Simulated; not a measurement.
# The cost of calculations on Ga4SbP3

The system is a crystal of composition Ga4SbP3. A run at the HSE06 level (8 atoms, 4×4×4 k mesh) took 1.7 min, on one NVIDIA H100 GPU and 2 threads of an AMD EPYC 7R13 (Zen 3). Every run below took under five minutes.

Cell: 8 atoms, space group I-42m, edges of 6.873 Å, angles of 131.7°, 131.7° and 70.7°, 22.15 Å³ per atom. Single points with forces, stress and bands on a path, run with an electronic-structure code. Settings: no spin polarisation.

| Method | Basis | k mesh | Gap (eV) | Pressure (GPa) | Largest force (eV/Å) | Wall time | Hardware | Notes |
| --- | --- | --- | --- | --- | --- | --- | --- | --- |
| PBE | PAW, 420 eV | 6×6×6 | 0.89 | 2.3 | 0.048 | 22 s | 2 threads, AMD EPYC 7R13 (Zen 3) |  |
| r²SCAN | PAW, 500 eV | 6×6×6 | 1.25 | 0.0 | 0.001 | 26 s | 2 threads, AMD EPYC 7R13 (Zen 3) | also fields on a grid |
| HSE06 | PAW, 420 eV | 4×4×4 | 1.61 | 0.4 | 0.019 | 1.7 min | 1 × NVIDIA H100 + 2 threads, AMD EPYC 7R13 (Zen 3) |  |
| PBE0 | PAW, 420 eV | 4×4×4 | 2.24 | 0.2 | 0.022 | 83 s | 1 × NVIDIA H100 + 2 threads, AMD EPYC 7R13 (Zen 3) |  |

No ratio to PBE is drawn for r²SCAN, HSE06 or PBE0, since the runs differ in hardware or settings.

Starting cell: 8 atoms, space group I-42m, edges of 6.945 Å, angles of 131.7°, 131.7° and 70.7°, 22.86 Å³ per atom. Relaxation of cell and atoms, run with an electronic-structure code. Settings: plane waves to 500 eV with PAW; a 6×6×6 k mesh; no spin polarisation. r²SCAN took 81 s on 2 threads of an AMD EPYC 7R13 (Zen 3). Result: relaxed volume 22.15 Å³/atom, gap 1.25 eV.

The r²SCAN (relaxation) run was launched with `dft run input.yaml --threads 2 --pin off --max-ram 29491MiB --backend cpu --events-out ev --progress --plain --runs-dir out`.

Each time is the wall time of a single run on a host shared with other jobs, which makes it rough. Other jobs may have used the GPU too. The times of the program are those of a development build of December 2026. Gaps are read on the k mesh, which can miss the band edges. The results hold for the settings shown, and need not be converged.
